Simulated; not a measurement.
# Timings for C6H2I2OS: HF and r²SCAN

C6H2I2OS (SMILES O=C=Cc1scc(I)c1I) has 12 atoms, and is taken here as neutral and with spin multiplicity 1. A run at the r²SCAN-D4/def2-SVP level (178 basis functions) finished in 2.2 s, on 8 threads of an Arm Neoverse V2.

Neighbour distances include: C–I 2.09 to 2.10 Å, C–S 1.72 to 1.74 Å, C–O 1.16 Å, C–C 1.30 to 1.44 Å. Single points, computed with an electronic-structure code. Each run used 8 threads of an Arm Neoverse V2.

| Method | Basis | Energy (hartree) | HOMO–LUMO gap (eV) | Wall time | Notes |
| --- | --- | --- | --- | --- | --- |
| r²SCAN-D4 | def2-SVP (178 functions) | −1298.30297 | 2.76 | 2.2 s | no search from other starts; core potential |
| HF | STO-3G (100 functions) | −14393.92136 | – | 0.93 s |  |

No ratio is drawn from the two times, since the runs differ in settings.

The r²SCAN-D4/def2-SVP run was launched with `dft run input.yaml --threads 8 --pin off --max-ram 13920MiB --events-out events.jsonl --progress --plain --runs-dir runs`.

Times are wall-clock times, each measured once on a shared host, where other jobs can slow it. The program was a development build of December 2026, and later builds may differ in speed. Unless noted, its times include a search for a lower state from other starts. The results hold for the settings shown, and need not be converged.
